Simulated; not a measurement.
The cost of calculations on ZnSi2NH5

ZnSi2NH5 (SMILES [ZnH][SiH]1N[SiH2]1) has 9 atoms, and is taken here as neutral and with spin multiplicity 3, which need not be its ground state. A run at the ωB97/def2-TZVP level (183 basis functions) took 22 s, on 4 threads of an Arm Neoverse V1.

Neighbour distances include: Zn–Si 2.37 Å, Si–Si 2.25 Å, Si–N 1.72 to 1.75 Å, Zn–H 1.56 Å. Single points, run with an electronic-structure code. Settings: unrestricted. Each one ran with 4 threads of an Arm Neoverse V1.

Method  Basis                      Energy (hartree)  Wall time  Notes
r²SCAN  6-31G* (94 functions)      −2415.51482       13 s
ωB97    def2-TZVP (183 functions)  −2416.14556       22 s       density fitting

No cost ratio is given, since the runs differ in settings.

The ωB97/def2-TZVP run was launched with:
    dft run in.yaml --threads 4 --pin off --events-out ev --progress --plain --max-ram 10444MiB

Times are wall-clock times, each measured once on a shared host, where other jobs can slow it. The program was a development build of December 2026, and later builds may differ in speed. Unless noted, its times include a search for a lower state from other starts. Results belong to these settings; their convergence is not shown here.
